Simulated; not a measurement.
# How long does r²SCAN take for C5H11Ga?

C5H11Ga (SMILES CCC1C[CH]1[GaH2]) has 17 atoms, and is taken here as neutral and with spin multiplicity 1. A run at the r²SCAN-D4/def2-SVP level (157 basis functions) needed 2.8 s, on 4 threads of an Arm Neoverse V1. Every run below took under ten seconds.

Neighbour distances: Ga–C 2.01 Å, C–C 1.49 to 1.52 Å, Ga–H 1.58 Å, C–H 1.08 to 1.10 Å. Single points, run with an electronic-structure code. Hardware for each run: 4 threads of an Arm Neoverse V1.

| Method | Basis | Energy (hartree) | Wall time | Notes |
| --- | --- | --- | --- | --- |
| r²SCAN-D4 | def2-SVP (157 functions) | −2121.43347 | 2.8 s | no search from other starts |
| HF | STO-3G (54 functions) | −2094.25710 | 0.60 s |  |

No cost ratio is given, since the runs differ in settings.

The r²SCAN-D4/def2-SVP run was launched with `dft run input.yaml --threads 4 --pin off --max-ram 7830MiB --events-out events.jsonl --progress --plain --runs-dir runs`.

Times are wall-clock times, each measured once on a host shared with other jobs, which makes it rough. The program was a development build of December 2026, and later builds may differ in speed. Unless noted, its times include a search for a lower state from other starts. The results hold for the settings shown, and need not be converged.
